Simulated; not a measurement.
# The cost of calculations on SrSeO3

The system is a crystal of composition SrSeO3. A run at the r²SCAN level (20 atoms, 2×4×5 k mesh) took 1.9 min, on 1 thread of an Arm Neoverse V2. Every run below took under five minutes.

Cell: 20 atoms, space group Pnma, edges of 12.520, 5.476 and 4.470 Å, angles of 90°, 15.32 Å³ per atom. Single points with forces, stress, populations and field gradients, run with an electronic-structure code. Settings: a 2×4×5 k mesh; no spin polarisation. Each run used 1 thread of an Arm Neoverse V2.

| Method | Basis | Gap (eV) | Pressure (GPa) | Largest force (eV/Å) | Wall time | Notes |
| --- | --- | --- | --- | --- | --- | --- |
| PBE | PAW, 420 eV | 4.06 | 3.4 | 0.488 | 67 s | also fields on a grid |
| r²SCAN | PAW, 500 eV | 4.44 | −0.6 | 0.304 | 1.9 min |  |

No cost ratio is given, since the runs differ in settings.

The r²SCAN run was launched with `dft run input.yaml --threads 1 --pin off --max-ram 2560MiB --backend cpu --events-out ev --progress --plain --runs-dir out`.

Times are wall-clock times, each measured once on a host shared with other jobs, which makes it rough. The program was a development build of December 2026, and later builds may differ in speed. Gaps are read on the k mesh, which can miss the band edges. The results hold for the settings shown, and need not be converged.
